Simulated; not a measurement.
The cost of calculations on C2H9AlClN

C2H9AlClN has 14 atoms, and is taken here as neutral and with spin multiplicity 1. A run at the CCSD(T)/def2-TZVPP level (303 basis functions) took 55 s, on 8 threads of an Intel Xeon 6975P-C (Granite Rapids).

Neighbour distances include: Al–Cl 2.11 Å, Al–N 1.76 Å, Al–C 1.94 Å, N–H 1.01 Å. No bond of normal length joins CH5AlClN and CH4, which come within 2.85 Å. The geometry need not be a minimum. Single points, run with an electronic-structure code. Each one ran with 8 threads of an Intel Xeon 6975P-C (Granite Rapids).

Method     Basis                       Energy (hartree)  Correlation energy (hartree)  HOMO–LUMO gap (eV)  Wall time  Notes
LDA        def2-TZVPP (303 functions)  −835.42210        –                             –                   1.1 s
PBE-D4     def2-TZVPP (303 functions)  −838.70641        –                             –                   1.0 s
B97M-V     def2-TZVPP (303 functions)  −839.03639        –                             –                   3.2 s
r²SCAN-D4  def2-TZVPP (303 functions)  −839.08081        –                             –                   2.1 s
HF         STO-3G (42 functions)       −827.53337        –                             –                   0.15 s
B3LYP-D4   def2-TZVPP (303 functions)  −839.28402        –                             –                   1.4 s
PBE0-D4    def2-TZVPP (303 functions)  −838.78995        –                             7.64                1.8 s
ωB97M-V    def2-TZVPP (303 functions)  −839.09768        –                             –                   3.6 s
PBE-QIDH   def2-TZVPP (303 functions)  −838.59747        –                             –                   3.3 s      13 frozen orbitals
MP2        def2-QZVPP (581 functions)  −838.00564        −0.92680                      –                   16 s       13 frozen orbitals
RPA@PBE    def2-TZVPP (303 functions)  −838.45821        −1.45793                      –                   3.6 s      13 frozen orbitals
CCSD(T)    def2-TZVPP (303 functions)  −838.00906        −0.95726                      –                   55 s       13 frozen orbitals

On like hardware and at like settings, PBE-QIDH/def2-TZVPP took about 3.3 times as long as PBE-D4/def2-TZVPP, RPA@PBE/def2-TZVPP about 3.6 times and CCSD(T)/def2-TZVPP about 55 times. No ratio to PBE-D4/def2-TZVPP is drawn for MP2/def2-QZVPP, since the runs differ in settings.

The CCSD(T)/def2-TZVPP run was launched with:
    dft run in.yaml --threads 8 --pin off --events-out ev --progress --plain --max-ram 19148MiB

Times are wall-clock times, each measured once on a shared host, where other jobs can slow it. The program was a development build of December 2026, and later builds may differ in speed. Unless noted, its times include a search for a lower state from other starts. The results hold for the settings shown, and need not be converged.
